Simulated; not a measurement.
# What PBE and CCSD(T) cost for C4H12O3Sn

C4H12O3Sn has 20 atoms, and is taken here with a charge of +1 and with spin multiplicity 2. A run at the CCSD(T)/def2-TZVP level (328 basis functions) took 80 s, on one NVIDIA H100 GPU and 4 threads of an AMD EPYC 7R13 (Zen 3). Every run below took under five minutes.

Neighbour distances include: Sn–O 1.95 Å, Sn–C 2.47 Å, C–C 1.50 Å, O–H 0.97 Å. Single points, computed with an electronic-structure code. Settings: unrestricted; core potential. Hardware for each run: one NVIDIA H100 GPU and 4 threads of an AMD EPYC 7R13 (Zen 3).

| Method | Basis | Energy (hartree) | Wall time | Notes |
| --- | --- | --- | --- | --- |
| LDA | def2-TZVPP | −596.08929 | 4.6 s | also forces |
| PBE-D4 | def2-TZVPP | −599.10463 | 3.6 s | also forces |
| B97M-V | def2-TZVPP | −599.48771 | 6.0 s | also forces |
| r²SCAN-D4 | def2-TZVPP | −599.43074 | 4.7 s | also forces |
| B3LYP-D4 | def2-TZVPP | −599.65053 | 3.5 s | also forces |
| PBE0-D4 | def2-TZVPP | −599.12582 | 3.8 s | also forces |
| ωB97M-V | def2-TZVPP | −599.33320 | 6.7 s | also forces |
| B2PLYP | def2-TZVPP | −599.03650 | 4.1 s |  |
| MP2 | def2-TZVPP | −598.06222 | 2.6 s |  |
| CCSD(T) | def2-TZVP (328 functions) | −598.13191 | 80 s |  |

No ratio to PBE-D4/def2-TZVPP is drawn for the higher levels, because of different settings or searches for a lower state.

Times are wall-clock times, each measured once on a host shared with other jobs, which makes it rough. Other jobs may have used the GPU too. The program was a development build of December 2026, and later builds may differ in speed. Unless noted, its times include a search for a lower state from other starts. Results belong to these settings; their convergence is not shown here.
